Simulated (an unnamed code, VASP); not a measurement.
P at 6 levels of theory: results, times and hardware

The system is a periodic cell of composition P. A run at the HSE06 level (1 atom, 1×1×1 k mesh) took 9.3 min in VASP, with 1 MPI rank on an Intel Xeon.

Cell: 1 atom, edges of 14.000, 14.400 and 14.800 Å, angles of 90°. Single points with populations, computed with VASP 6.6.1. Settings: a 1×1×1 k mesh; spin-polarised; symmetry off. Each one ran with 1 MPI rank on an Intel Xeon.

Method  Basis            Gap (eV)  Net moment (μB)  Wall time  Notes
PBE     PAW (P), 400 eV  2.56      3.00             3.9 min
revPBE  PAW (P), 400 eV  2.61      3.00             5.0 min
r²SCAN  PAW (P), 440 eV  3.42      3.00             11 min     also fields on a grid
HSE06   PAW (P), 400 eV  4.09      3.00             9.3 min
PBE0    PAW (P), 400 eV  4.88      3.00             7.8 min    also fields on a grid

On like hardware and at like settings, HSE06 took about 2.4 times as long as PBE. No ratio to PBE is drawn for r²SCAN or PBE0, since the runs differ in settings. From PBE to HSE06 the gap goes from 2.56 to 4.09 eV. The times of r²SCAN, HSE06 and PBE0 include a first step with PBE, which took 3.7 min, 3.8 min and 3.8 min.

The cell is the same as above. Single points, computed with the unnamed code. Settings: a 1×1×1 k mesh; spin-polarised; symmetry off.

Method   Basis                      Gap (eV)  Net moment (μB)
PBE      PAW (another set), 420 eV  2.56      3.00
r²SCAN   PAW (another set), 500 eV  3.44      3.00
r²SCAN0  PAW (another set), 500 eV  5.49      3.00

No ratio to PBE is drawn for r²SCAN or r²SCAN0, since the runs differ in hardware and settings.

Each step of the HSE06 run was launched with:
    mpirun -np 1 vasp_gam > vasp.out

Times are wall-clock times, each measured once on a host shared with other jobs, which makes it rough. The unnamed code was a development build of December 2026. Gaps lie between the cell's highest filled and lowest empty level on the k mesh. The results hold for the settings shown, and need not be converged.
